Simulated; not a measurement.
# The cost of calculations on N3H5O

N3H5O (SMILES N=[NH2+].N[O-]) has 9 atoms, and is taken here as neutral and with spin multiplicity 1. A run at the r²SCAN-D4/def2-SVP level (81 basis functions) took 4.2 s, on 2 threads of an AMD EPYC (Zen 3).

Neighbour distances: N–O 1.32 Å, N–N 1.30 Å, N–H 1.01 to 1.05 Å. No bond of normal length joins N2H3 and NH2O, which come within 1.79 Å. Single points, run with an electronic-structure code. Hardware for each run: 2 threads of an AMD EPYC (Zen 3).
- r²SCAN-D4 (def2-SVP, 81 functions; no search from other starts): 4.2 s; energy −242.00698 hartree
- HF (STO-3G, 25 functions): 0.76 s; energy −237.69316 hartree

No ratio is drawn from the two times, since the runs differ in settings.

The r²SCAN-D4/def2-SVP run was launched with `dft run input.yaml --threads 2 --pin off --max-ram 4350MiB --events-out events.jsonl --progress --plain --runs-dir runs`.

Each time is the wall time of a single run on a host shared with other jobs, which makes it rough. The times of the program are those of a development build of December 2026. Unless noted, its times include a search for a lower state from other starts. The results hold for the settings shown, and need not be converged.
